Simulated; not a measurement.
# C2H14N2Si2: results and run times by method

C2H14N2Si2 has 20 atoms, and is taken here as neutral and with spin multiplicity 1. A run at the CCSD(T)/def2-TZVPP level finished in 12 s, on one NVIDIA H100 GPU and 2 threads of an AMD EPYC 7R13 (Zen 3).

Neighbour distances include: Si–N 1.74 to 1.75 Å, C–N 1.44 Å, Si–H 1.49 to 1.51 Å, N–H 1.01 Å. No bond of normal length joins C2H9NSi and SiNH5, which come within 2.55 Å. Single points, computed with an electronic-structure code. Settings: def2-TZVPP.

| Method | Energy (hartree) | Dipole (D) | Wall time | Hardware | Notes |
| --- | --- | --- | --- | --- | --- |
| LDA | −769.17838 | 0.65 | 1.9 s | 8 threads, Intel Xeon Platinum 8488C (Sapphire Rapids) | also forces |
| PBE-D4 | −772.67919 | 0.64 | 2.5 s | 8 threads, Intel Xeon Platinum 8488C (Sapphire Rapids) | also forces |
| B97M-V | −773.06984 | 0.69 | 7.2 s | 8 threads, Intel Xeon Platinum 8488C (Sapphire Rapids) | also forces |
| r²SCAN-D4 | −773.06626 | 0.65 | 3.6 s | 8 threads, Intel Xeon Platinum 8488C (Sapphire Rapids) | also forces |
| B3LYP-D4 | −773.32136 | 0.64 | 5.0 s | 8 threads, Intel Xeon Platinum 8488C (Sapphire Rapids) | also forces |
| PBE0-D4 | −772.76609 | 0.63 | 4.9 s | 8 threads, Intel Xeon Platinum 8488C (Sapphire Rapids) | also forces |
| ωB97M-V | −773.07841 | 0.63 | 9.5 s | 8 threads, Intel Xeon Platinum 8488C (Sapphire Rapids) | also forces |
| PBE-QIDH | −772.56235 | – | 6.4 s | 8 threads, Intel Xeon Platinum 8488C (Sapphire Rapids) |  |
| MP2 | −771.82763 | – | 5.1 s | 8 threads, Intel Xeon Platinum 8488C (Sapphire Rapids) |  |
| CCSD(T) | −771.95068 | – | 12 s | 1 × NVIDIA H100 + 2 threads, AMD EPYC 7R13 (Zen 3) |  |

With matching settings and hardware, r²SCAN-D4 took about 1.4 times as long as PBE-D4, and ωB97M-V about 3.8 times. No ratio to PBE-D4 is drawn for PBE-QIDH, MP2 or CCSD(T), since the runs differ in hardware or settings.

The MP2 run was launched with `dft run input.yaml --threads 8 --pin off --max-ram 18432MiB --backend cpu --events-out ev --progress --plain --runs-dir out`.

Times are wall-clock times, each measured once on a shared host, where other jobs can slow it. Other jobs may have used the GPU too. The times of the program are those of a development build of December 2026. Unless noted, its times include a search for a lower state from other starts. The results hold for the settings shown, and need not be converged.
